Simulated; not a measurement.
How long does PBE0 take for Cr3?

Cr3 has 3 atoms, and is taken here as neutral and with spin multiplicity 1. A run at the PBE0-D4/def2-TZVPD level (144 basis functions) needed 10 s, on 4 threads of an Intel Xeon 6975P-C (Granite Rapids), building on an earlier run. Every run below took under a minute.

Neighbour distances: Cr–Cr 2.62 to 2.65 Å. Single points, run with an electronic-structure code. Settings: def2-TZVPD (144 functions); no search from other starts; started from an earlier run. Hardware for each run: 4 threads of an Intel Xeon 6975P-C (Granite Rapids).

Method     Energy (hartree)  HOMO–LUMO gap (eV)  Wall time
PBE-D4     −3132.41493       –                   3.4 s
r²SCAN-D4  −3132.90085       0.25                13 s
PBE0-D4    −3132.26952       2.19                10 s

No ratio to PBE-D4 is drawn for r²SCAN-D4 or PBE0-D4, because of a start from an earlier run.

The PBE0-D4 run was launched with:
    dft run in.yaml --threads 4 --pin off --events-out ev --progress --plain --max-ram 3916MiB

Each time is the wall time of a single run on a shared host, where other jobs can slow it. The program was a development build of December 2026, and later builds may differ in speed. Results belong to these settings; their convergence is not shown here.
